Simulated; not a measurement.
# WB2 at 2 levels of theory: results, times and hardware

The system is a crystal of composition WB2. A run at the r²SCAN level (6 atoms, 10×8×8 k mesh) took 38 s, on 1 thread of an Intel Xeon Platinum 8259CL (Cascade Lake).

Cell: 6 atoms, space group Pmmn, edges of 2.925, 4.658 and 4.233 Å, angles of 90°, 9.61 Å³ per atom. Single points with forces and stress, run with an electronic-structure code. Settings: a 10×8×8 k mesh; no spin polarisation. Each one ran with 1 thread of an Intel Xeon Platinum 8259CL (Cascade Lake).
- PBE (plane waves to 420 eV with PAW; also bands on a path, DOS, Bader charges, populations and fields on a grid): 3.2 min; no gap, pressure 0.0 GPa, largest force 0.000 eV/Å
- r²SCAN (plane waves to 500 eV with PAW): 38 s; no gap, pressure −3.0 GPa, largest force 0.086 eV/Å

No cost ratio is given, since the runs differ in settings.

The r²SCAN run was launched with `dft run input.yaml --threads 1 --pin off --max-ram 2560MiB --backend cpu --events-out ev --progress --plain --runs-dir out`.

Times are wall-clock times, each measured once on a shared host, where other jobs can slow it. The program was a development build of December 2026, and later builds may differ in speed. Results belong to these settings; their convergence is not shown here.
